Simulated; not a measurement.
# What PBEsol and r²SCAN cost for Ba3Ta

The system is a crystal of composition Ba3Ta. A relaxation of cell and atoms at the r²SCAN level (4 atoms, 12×12×12 k mesh) finished in 3.2 min, on 1 thread of an Intel Xeon 6975P-C (Granite Rapids). Every run below took under five minutes.

Starting cell: 4 atoms, space group I4/mmm, edges of 6.402 Å, angles of 129.6°, 129.6° and 74.1°, 37.98 Å³ per atom. Relaxation of cell and atoms, computed with an electronic-structure code. Settings: plane waves to 500 eV with PAW; a 12×12×12 k mesh; no spin polarisation. r²SCAN took 3.2 min on 1 thread of an Intel Xeon 6975P-C (Granite Rapids). Result: relaxed volume 38.68 Å³/atom, no gap.

Starting cell: 4 atoms, space group I4/mmm, edges of 5.952 Å, angles of 132.8°, 132.8° and 69°, 27.86 Å³ per atom. Relaxation of cell and atoms, computed with an electronic-structure code. Settings: plane waves to 420 eV with PAW; a 12×12×12 k mesh; no spin polarisation. PBEsol took 3.0 min on 1 thread of an Arm Neoverse V2. Result: relaxed volume 34.72 Å³/atom, no gap.

The r²SCAN run was launched with `dft run input.yaml --threads 1 --pin off --max-ram 2560MiB --backend cpu --events-out ev --progress --plain --runs-dir out`.

Times are wall-clock times, each measured once on a shared host, where other jobs can slow it. The program was a development build of December 2026, and later builds may differ in speed. The results hold for the settings shown, and need not be converged.
